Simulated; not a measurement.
# C6H9B at 4 levels of theory: results, times and hardware

C6H9B (SMILES BC1=CC=CCC1) has 16 atoms, and is taken here as neutral and with spin multiplicity 1. A run at the CCSD(T)/def2-SVP level (143 basis functions) took 18 s, on 2 threads of an Intel Xeon 6975P-C (Granite Rapids). Every run below took under a minute.

Neighbour distances: C–C 1.35 to 1.53 Å, B–C 1.53 Å, C–H 1.09 to 1.11 Å, B–H 1.21 Å. Single points, computed with an electronic-structure code. Each one ran with 2 threads of an Intel Xeon 6975P-C (Granite Rapids).
- PBE0 (def2-SVPD, 212 functions; also forces): 7.8 s; energy −258.36063 hartree, HOMO–LUMO gap 4.46 eV, dipole 2.34 D
- MP2 (def2-TZVPP, 343 functions; 7 frozen orbitals): 13 s; energy −258.25045 hartree, correlation energy −1.07037 hartree
- CCSD(T) (def2-SVP, 143 functions; 7 frozen orbitals): 18 s; energy −257.89164 hartree, correlation energy −0.98844 hartree

No ratio to PBE0/def2-SVPD is drawn for MP2/def2-TZVPP or CCSD(T)/def2-SVP, since the runs differ in settings.

Another geometry was used too. Neighbour distances: C–C 1.34 to 1.53 Å, B–C 1.53 Å, C–H 1.08 to 1.10 Å, B–H 1.17 Å. Single point, run with an electronic-structure code. Settings: def2-SVP (143 functions); no search from other starts. r²SCAN-D4 took 1.6 s on 2 threads of an Intel Xeon 6975P-C (Granite Rapids). Result: energy −258.50258 hartree, HOMO–LUMO gap 3.04 eV.

The CCSD(T)/def2-SVP run was launched with `dft run input.yaml --threads 2 --pin off --max-ram 5220MiB --events-out events.jsonl --progress --plain --runs-dir runs`.

Each time is the wall time of a single run on a shared host, where other jobs can slow it. The program was a development build of December 2026, and later builds may differ in speed. Unless noted, its times include a search for a lower state from other starts. Results belong to these settings; their convergence is not shown here.
